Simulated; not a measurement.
The cost of calculations on Al31P32

The system is a supercell of composition Al31P32 with a charge of +1 per cell. A run at the HSE06 level (63 atoms, 1×1×1 shifted k mesh) needed 3.5 min, on 7 threads of an Arm Neoverse V2. Every run below took under five minutes.

Cell: 63 atoms, edges of 10.940 Å, angles of 90°, 20.78 Å³ per atom. Single points with forces, populations and analysis of states, run with an electronic-structure code. Settings: a 1×1×1 shifted k mesh; no spin polarisation; symmetry off. Each run used 7 threads of an Arm Neoverse V2.

Method  Basis        Gap (eV)  Largest force (eV/Å)  Wall time
r²SCAN  PAW, 500 eV  0.23      0.346                 49 s
HSE06   PAW, 420 eV  –         0.328                 3.5 min

No ratio is drawn from the two times, since the runs differ in settings. At one k point in this cell, the results of HSE06 may be off.

The HSE06 run was launched with:
    dft run in.yaml --threads 7 --pin off --max-ram 13300MiB --runs-dir r --events-out ev --progress --plain

Times are wall-clock times, each measured once on a shared host, where other jobs can slow it. The times of the program are those of a development build of December 2026. Gaps lie between the cell's highest filled and lowest empty level on the k mesh. Results belong to these settings; their convergence is not shown here.
